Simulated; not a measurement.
# How long does CCSD(T) take for C2H3NSi?

C2H3NSi (SMILES CC1=[Si]=N1) has 7 atoms, and is taken here as neutral and with spin multiplicity 1. A run at the CCSD(T)/def2-TZVPP level (177 basis functions) took 39 s, on 2 threads of an Arm Neoverse V1. Every run below took under a minute.

Neighbour distances include: Si–N 1.79 Å, Si–C 1.80 Å, C–N 1.29 Å, C–C 1.48 Å. Single points, run with an electronic-structure code. Settings: def2-TZVPP (177 functions). Each one ran with 2 threads of an Arm Neoverse V1.

| Method | Energy (hartree) | Correlation energy (hartree) | HOMO–LUMO gap (eV) | Wall time | Notes |
| --- | --- | --- | --- | --- | --- |
| PBE-D4 | −421.95032 | – | – | 2.3 s |  |
| r²SCAN-D4 | −422.15092 | – | – | 4.4 s |  |
| B3LYP-D4 | −422.28814 | – | – | 2.4 s |  |
| PBE0-D4 | −421.98011 | – | 4.51 | 2.5 s |  |
| ωB97M-V | −422.19327 | – | – | 7.5 s |  |
| CCSD(T) | −421.53189 | −0.66997 | – | 39 s | 8 frozen orbitals |

On like hardware and at like settings, r²SCAN-D4 took about 1.9 times as long as PBE-D4, ωB97M-V about 3.3 times and CCSD(T) about 17 times.

The CCSD(T) run was launched with `dft run in.yaml --threads 2 --pin off --events-out ev --progress --plain --max-ram 4352MiB`.

Each time is the wall time of a single run on a shared host, where other jobs can slow it. The times of the program are those of a development build of December 2026. Unless noted, its times include a search for a lower state from other starts. Results belong to these settings; their convergence is not shown here.
